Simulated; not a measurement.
CuGa35N36H at 3 levels of theory: results, times and hardware

The system is a supercell of composition CuGa35N36H with a charge of +1 per cell. A run at the HSE06 level (73 atoms, 1×1×1 shifted k mesh) took 30 s, on one NVIDIA H100 GPU and 4 threads of an AMD EPYC 7R13 (Zen 3), building on an earlier run. Every run below took under a minute.

Cell: 73 atoms, edges of 9.656, 9.656 and 10.487 Å, angles of 90°, 90° and 120°, 11.60 Å³ per atom. Single points with forces, run with an electronic-structure code. Settings: no spin polarisation. Each run used one NVIDIA H100 GPU and 4 threads of an AMD EPYC 7R13 (Zen 3).

Method  Basis                         k mesh         Gap (eV)  Largest force (eV/Å)  Wall time  Notes
PBE     PAW (an earlier set), 420 eV  2×2×2 shifted  0.14      0.122                 8.8 s      started from an earlier run; also populations and analysis of states
r²SCAN  PAW (an earlier set), 500 eV  2×2×2 shifted  0.25      0.446                 11 s
HSE06   PAW (an earlier set), 420 eV  1×1×1 shifted  1.08      0.423                 30 s       started from an earlier run; also populations and analysis of states

No ratio to PBE is drawn for r²SCAN or HSE06, since the runs differ in settings.

Each time is the wall time of a single run on a shared host, where other jobs can slow it. Other jobs may have used the GPU too. The program was a development build of December 2026, and later builds may differ in speed. Gaps lie between the cell's highest filled and lowest empty level on the k mesh. The 1×1×1 mesh is coarse, and a denser one would cost more. The results hold for the settings shown, and need not be converged.
